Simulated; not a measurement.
# Timings for Sn2H3: PBE, PBE0 and more

Sn2H3 has 5 atoms, and is taken here with a charge of −1 and with spin multiplicity 3, which need not be its ground state. A run at the PBE0-D4/def2-TZVPD level (139 basis functions) finished in 2.1 s, on 4 threads of an Arm Neoverse V2. Every run below took under ten seconds.

Neighbour distances: Sn–Sn 2.76 Å, Sn–H 1.72 to 1.77 Å. Single points, computed with an electronic-structure code. Settings: def2-TZVPD (139 functions); unrestricted; no search from other starts; core potential. Hardware for each run: 4 threads of an Arm Neoverse V2.

| Method | Energy (hartree) | Wall time | Notes |
| --- | --- | --- | --- |
| PBE-D4 | −430.39471 | 1.5 s | started from an earlier run |
| r²SCAN-D4 | −430.56564 | 3.5 s | started from an earlier run |
| PBE0-D4 | −430.41543 | 2.1 s |  |

No ratio to PBE-D4 is drawn for r²SCAN-D4 or PBE0-D4, because of different settings or a start from an earlier run. The highest filled level lies above zero in at least one run, where the extra charge is then held only by the finite basis.

The PBE0-D4 run was launched with `dft run in.yaml --threads 4 --pin off --events-out ev --progress --plain --max-ram 3916MiB`.

Times are wall-clock times, each measured once on a shared host, where other jobs can slow it. The program was a development build of December 2026, and later builds may differ in speed. Results belong to these settings; their convergence is not shown here.
